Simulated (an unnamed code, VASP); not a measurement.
# Timings for BeP2O6: PBE and r²SCAN

The system is a periodic cell of composition BeP2O6. A run at the r²SCAN level (36 atoms, 3×3×3 k mesh) needed 3.0 min in VASP, on one NVIDIA H100 GPU and 4 MPI ranks on an AMD EPYC 7R13 (Zen 3).

Starting cell: 36 atoms, space group C222_1, edges of 7.122, 7.122 and 8.866 Å, angles of 90°, 90° and 91.4°, 12.49 Å³ per atom. Relaxation of the atoms, run with the unnamed code. Further output: populations and field gradients. Settings: plane waves to 420 eV with PAW; a 3×3×3 k mesh; no spin polarisation. PBE result: gap 6.02 eV.

Cell: 36 atoms, space group C222_1, edges of 7.122, 7.122 and 8.866 Å, angles of 90°, 90° and 91.4°, 12.49 Å³ per atom. Single point with forces, stress and field gradients, run with VASP 6.6.1. Settings: plane waves to 580 eV with PAW (Be, O, P); a 3×3×3 k mesh; no spin polarisation. r²SCAN took 3.0 min on one NVIDIA H100 GPU and 4 MPI ranks on an AMD EPYC 7R13 (Zen 3). Result: gap 6.60 eV, pressure −3.4 GPa, largest force 0.873 eV/Å.

The forces show that the atoms are well away from equilibrium. The time of r²SCAN includes a first step with PBE, which took 73 s.

Each step of the r²SCAN run was launched with `mpirun -np 4 vasp_std > vasp.out`.

Each time is the wall time of a single run on a shared host, where other jobs can slow it. Other jobs may have used the GPU too. Gaps are read on the k mesh, which can miss the band edges. The results hold for the settings shown, and need not be converged.
